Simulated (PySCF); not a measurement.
# Timings for C2H12GeOSSi2: B97-2 and PBE0

C2H12GeOSSi2 (SMILES [CH3][GeH2][S][SiH](C)O[SiH3]) has 19 atoms, and is taken here as neutral and with spin multiplicity 1. A run at the PBE0/def2-SVP level (188 basis functions) needed 13 s in PySCF, on 1 thread of an Intel Xeon Platinum 8559C (Emerald Rapids). Every run below took under a minute.

Neighbour distances include: Ge–S 2.21 Å, Ge–C 1.97 Å, Si–S 2.15 Å, Si–O 1.62 to 1.63 Å. NMR calculation, run with PySCF 2.14.0 (with in-house routines). Settings: 6-31G* (152 functions); density fitting. B97-2 took 25 s on 1 thread of an Intel Xeon Platinum 8559C (Emerald Rapids). Result: mean C shielding 192.9 ppm, mean H shielding 29.65 ppm, HOMO–LUMO gap 7.21 eV.

The geometry is the same as above. Single point, run with PySCF 2.14.0 (with in-house routines). Settings: def2-SVP (188 functions); density fitting. PBE0 took 13 s on 1 thread of an Intel Xeon Platinum 8559C (Emerald Rapids). Result: energy −3211.46203 hartree, HOMO–LUMO gap 7.60 eV, dipole 0.66 D.

Times are wall-clock times, each measured once on a host shared with other jobs, which makes it rough. The results hold for the settings shown, and need not be converged.
